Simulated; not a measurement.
# What r²SCAN and CCSD(T) cost for C2H9AlAs

C2H9AlAs (SMILES [CH3][Al]([CH3])[AsH3+]) has 13 atoms, and is taken here with a charge of +1 and with spin multiplicity 1. A run at the CCSD(T)/def2-SVP level (123 basis functions) took 8.1 s, on 2 threads of an Intel Xeon Gold 6455B (Sapphire Rapids).

Neighbour distances: Al–As 2.62 Å, Al–C 1.93 Å, As–H 1.51 Å, C–H 1.10 Å. Single points, computed with an electronic-structure code. Each one ran with 2 threads of an Intel Xeon Gold 6455B (Sapphire Rapids).
- PBE0 (def2-TZVPD, 252 functions; also forces): 6.6 s; energy −2559.24283 hartree, HOMO–LUMO gap 6.58 eV
- MP2 (def2-TZVPP, 278 functions; 16 frozen orbitals): 4.8 s; energy −2557.62520 hartree, correlation energy −0.70581 hartree
- CCSD(T) (def2-SVP, 123 functions; 16 frozen orbitals): 8.1 s; energy −2557.13153 hartree, correlation energy −0.66495 hartree

No ratio to PBE0/def2-TZVPD is drawn for MP2/def2-TZVPP or CCSD(T)/def2-SVP, since the runs differ in settings.

Another geometry was used too. Neighbour distances: Al–As 2.78 Å, Al–C 1.97 Å, As–H 1.48 Å, C–H 1.10 to 1.11 Å. Single point, computed with an electronic-structure code. Settings: def2-SVP (123 functions); no search from other starts. r²SCAN-D4 took 1.2 s on 2 threads of an Intel Xeon Gold 6455B (Sapphire Rapids). Result: energy −2559.18659 hartree.

The CCSD(T)/def2-SVP run was launched with `dft run input.yaml --threads 2 --pin off --max-ram 4350MiB --events-out events.jsonl --progress --plain --runs-dir runs`.

Times are wall-clock times, each measured once on a host shared with other jobs, which makes it rough. The times of the program are those of a development build of December 2026. Unless noted, its times include a search for a lower state from other starts. Results belong to these settings; their convergence is not shown here.
